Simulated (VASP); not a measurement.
# How long does r²SCAN take for Li15S8?

The system is a supercell of composition Li15S8 with a charge of −1 per cell. A run at the r²SCAN level (23 atoms, 3×3×3 k mesh) took 20 min in VASP, with 1 MPI rank on an Intel Xeon.

Cell: 23 atoms, edges of 8.045 Å, angles of 60°, 16.01 Å³ per atom. Single points with forces and stress, run with VASP 6.6.1. Settings: a 3×3×3 k mesh; no spin polarisation.

| Method | Basis | Largest force (eV/Å) | Wall time | Hardware | Notes |
| --- | --- | --- | --- | --- | --- |
| PBE | PAW (Li_sv, S), 650 eV | 0.007 | 5.0 min | 1 MPI rank, Intel Xeon Platinum 8259CL (Cascade Lake) |  |
| r²SCAN | PAW (Li_sv, S), 720 eV | 0.045 | 20 min | 1 MPI rank, Intel Xeon | also field gradients |

No cost ratio is given, since the runs differ in hardware and settings. The time of r²SCAN includes a first step with PBE, which took 3.8 min.

Each step of the r²SCAN run was launched with `mpirun -np 1 vasp_std > vasp.out`.

Each time is the wall time of a single run on a host shared with other jobs, which makes it rough. The results hold for the settings shown, and need not be converged.
